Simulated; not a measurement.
# LiAlF2: results and run times by method

LiAlF2 has 4 atoms, and is taken here as neutral and with spin multiplicity 1. A run at the CCSD(T)/def2-TZVPP level (123 basis functions) finished in 8.5 s, on 2 threads of an Arm Neoverse V2. Every run below took under ten seconds.

Neighbour distances: Al–F 1.67 to 1.82 Å, Li–Al 2.50 Å, Li–F 1.73 Å. Single points, run with an electronic-structure code. Settings: def2-TZVPP (123 functions). Each run used 2 threads of an Arm Neoverse V2.
- PBE-D4: 1.0 s; energy −449.55148 hartree
- r²SCAN-D4: 2.0 s; energy −449.78235 hartree
- B3LYP-D4: 1.2 s; energy −449.93278 hartree
- PBE0-D4: 1.1 s; energy −449.57242 hartree, HOMO–LUMO gap 4.10 eV
- ωB97M-V: 4.6 s; energy −449.83243 hartree
- CCSD(T) (7 frozen orbitals): 8.5 s; energy −449.14981 hartree, correlation energy −0.64585 hartree

At the same numerical settings on the same kind of machine, r²SCAN-D4 took about 2.0 times as long as PBE-D4, ωB97M-V about 4.6 times and CCSD(T) about 8.5 times.

The CCSD(T) run was launched with `dft run in.yaml --threads 2 --pin off --events-out ev --progress --plain --max-ram 4352MiB`.

Each time is the wall time of a single run on a shared host, where other jobs can slow it. The program was a development build of December 2026, and later builds may differ in speed. Unless noted, its times include a search for a lower state from other starts. Results belong to these settings; their convergence is not shown here.
